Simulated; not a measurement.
The cost of calculations on TiSi17N23

The system is a supercell of composition TiSi17N23. A run at the r²SCAN level (41 atoms, 1×1×1 shifted k mesh) finished in 13 s, on 8 threads of an Arm Neoverse V2. Every run below took under a minute.

Cell: 41 atoms, edges of 7.663, 7.663 and 8.778 Å, angles of 90°, 90° and 120°, 10.89 Å³ per atom. Single points with forces, computed with an electronic-structure code. Settings: spin-polarised; total moment held. Hardware for each run: 8 threads of an Arm Neoverse V2.

Method  Basis                         k mesh         Gap (eV)  Largest force (eV/Å)  Net moment (μB)  Wall time
PBE     PAW (an earlier set), 420 eV  2×2×2 shifted  0.67      0.179                 1.00             15 s
r²SCAN  PAW (an earlier set), 500 eV  1×1×1 shifted  1.13      0.401                 1.00             13 s

No cost ratio is given, since the runs differ in settings.

The r²SCAN run was launched with:
    dft run input.yaml --threads 8 --pin off --max-ram 18841MiB --backend cpu --events-out ev --progress --plain --runs-dir out

Times are wall-clock times, each measured once on a host shared with other jobs, which makes it rough. The program was a development build of December 2026, and later builds may differ in speed. With spin, its times can include a search for a lower state. Gaps lie between the cell's highest filled and lowest empty level on the k mesh. The 1×1×1 mesh is coarse, and a denser one would cost more. Some runs may not have reached the lowest state. The results hold for the settings shown, and need not be converged.
